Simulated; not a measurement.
# YSi6 at 8 levels of theory: results, times and hardware

YSi6 has 7 atoms, and is taken here as neutral and with spin multiplicity 4, which need not be its ground state. A run at the CCSD(T)/def2-SVP level (139 basis functions) needed 30 s, on 4 threads of an Intel Xeon Platinum 8259CL (Cascade Lake), building on an earlier run. Every run below took under a minute.

Neighbour distances: Y–Si 2.74 to 2.85 Å, Si–Si 2.41 to 2.71 Å. Single points, computed with an electronic-structure code. Settings: unrestricted; no search from other starts. Hardware for each run: 4 threads of an Intel Xeon Platinum 8259CL (Cascade Lake).

| Method | Basis | Energy (hartree) | Correlation energy (hartree) | Wall time | Notes |
| --- | --- | --- | --- | --- | --- |
| BLYP-D4 | def2-TZVP (262 functions) | −1775.27325 | – | 10 s | core potential; started from an earlier run |
| PBE-D4 | def2-TZVP (262 functions) | −1774.46823 | – | 9.5 s | core potential; started from an earlier run |
| r²SCAN-D4 | def2-TZVP (262 functions) | −1775.15878 | – | 25 s | core potential; started from an earlier run |
| HF | STO-3G (81 functions) | −5010.96589 | – | 3.4 s |  |
| BHLYP-D4 | def2-TZVP (262 functions) | −1775.17488 | – | 34 s | core potential; started from an earlier run |
| PBE0-D4 | def2-TZVP (262 functions) | −1774.57895 | – | 23 s | core potential; started from an earlier run |
| MP2 | def2-TZVP (262 functions) | −1772.30340 | −0.92106 | 23 s | 30 frozen orbitals; core potential; started from an earlier run |
| CCSD(T) | def2-SVP (139 functions) | −1771.59133 | −0.82383 | 30 s | 30 frozen orbitals; core potential; started from an earlier run |

No ratio to PBE-D4/def2-TZVP is drawn for the higher levels, because of different settings or a start from an earlier run. ⟨S²⟩ of the unrestricted determinant reaches 4.03, against 3.75 for a pure spin state. The T1 diagnostic reaches 0.096, so coupled cluster is less dependable here than usual.

The CCSD(T)/def2-SVP run was launched with `dft run in.yaml --threads 4 --pin off --events-out ev --progress --plain --max-ram 8704MiB`.

Times are wall-clock times, each measured once on a host shared with other jobs, which makes it rough. The times of the program are those of a development build of December 2026. The results hold for the settings shown, and need not be converged.
